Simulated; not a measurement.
# Timings for WN2H3OF: r²SCAN0 and PBE0

WN2H3OF has 8 atoms, and is taken here with a charge of −1 and with spin multiplicity 2. A run at the PBE0/def2-TZVPD level (224 basis functions) finished in 15 s, on 2 threads of an Arm Neoverse V1. Every run below took under a minute.

Neighbour distances include: W–F 1.88 Å, W–O 1.90 Å, W–N 1.74 to 1.75 Å, O–H 0.96 Å. Single point, computed with an electronic-structure code. Settings: def2-TZVPD (224 functions); unrestricted; no search from other starts; core potential. PBE0 took 15 s on 2 threads of an Arm Neoverse V1. Result: energy −353.41845 hartree.

Another geometry was used too. Neighbour distances include: W–F 1.88 Å, W–O 1.89 Å, W–N 1.74 to 1.75 Å, O–H 0.96 Å. Single point with forces, run with an electronic-structure code. Settings: def2-mTZVPP (147 functions); unrestricted; core potential. r²SCAN0-D4 took 18 s on 4 threads of an Arm Neoverse V2. Result: energy −353.46976 hartree.

The PBE0/def2-TZVPD run was launched with `dft run input.yaml --threads 2 --pin off --max-ram 5220MiB --events-out events.jsonl --progress --plain --runs-dir runs`.

Each time is the wall time of a single run on a host shared with other jobs, which makes it rough. The program was a development build of December 2026, and later builds may differ in speed. Unless noted, its times include a search for a lower state from other starts. The results hold for the settings shown, and need not be converged.
